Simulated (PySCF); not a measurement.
# The cost of calculations on C5H12GaN

C5H12GaN (SMILES CC#[N+][GaH2-][CH](C)C) has 19 atoms, and is taken here as neutral and with spin multiplicity 1. An NMR calculation at the PBE0/pcSseg-1 level (203 basis functions) finished in 27 s in PySCF, on 1 thread of an Arm Neoverse V2.

Neighbour distances include: Ga–N 2.16 Å, Ga–C 2.01 Å, C–N 1.15 Å, C–C 1.45 to 1.53 Å. NMR calculations, run with PySCF 2.14.0 (with in-house routines). Settings: pcSseg-1 (203 functions); density fitting. Each one ran with 1 thread of an Arm Neoverse V2.
- PBE0 (continuum solvent, water): 27 s; mean C shielding 146.1 ppm, mean H shielding 29.36 ppm, HOMO–LUMO gap 6.77 eV
- ωB97X-D: 39 s; mean C shielding 147.0 ppm, mean H shielding 29.56 ppm, HOMO–LUMO gap 9.48 eV

No ratio is drawn from the two times, since the runs differ in settings.

Each time is the wall time of a single run on a host shared with other jobs, which makes it rough. Results belong to these settings; their convergence is not shown here.
